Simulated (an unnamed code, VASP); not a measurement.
What PBEsol cost for Na8H8

The system is a slab of composition Na8H8.

Cell: 16 atoms, edges of 3.389, 4.793 and 24.861 Å, angles of 90°. Single points with forces and stress, computed with VASP 6.6.1. Settings: plane waves to 400 eV with PAW (H, Na_pv); a 4×3×1 k mesh.

Method  Gap (eV)  Largest force (eV/Å)  Wall time  Hardware                                             Notes
PBEsol  2.49      0.421                 6.7 min    1 MPI rank, Intel Xeon Platinum 8375C (Ice Lake)     spin-polarised; also populations
HF      7.69      0.509                 6.3 min    1 × NVIDIA H100 + 1 MPI rank, AMD EPYC 7R13 (Zen 3)  PRECFOCK = Fast; no spin polarisation; also fields on a grid

No ratio is drawn from the two times, since the runs differ in hardware and settings. The time of HF includes a first step with PBE, which took 25 s. A busy host probably lengthened the run of HF.

Cell: 16 atoms, edges of 3.389, 4.793 and 24.861 Å, angles of 90°. Its atoms' positions may differ from those above. Single point with forces, populations and analysis of states, run with the unnamed code. Settings: plane waves to 420 eV with PAW; a 4×3×1 k mesh; no spin polarisation; HSE06. Result: gap 3.97 eV, largest force 0.021 eV/Å.

The HSE06 run was launched with:
    dft run in.yaml --threads 2 --pin off --max-ram 20900MiB --runs-dir r --events-out ev --progress --plain --backend cuda --devices 0, --max-vram 18GiB

Times are wall-clock times, each measured once on a shared host, where other jobs can slow it. Other jobs may have used the GPU too. The unnamed code was a development build of December 2026. Gaps lie between the cell's highest filled and lowest empty level on the k mesh. The results hold for the settings shown, and need not be converged.
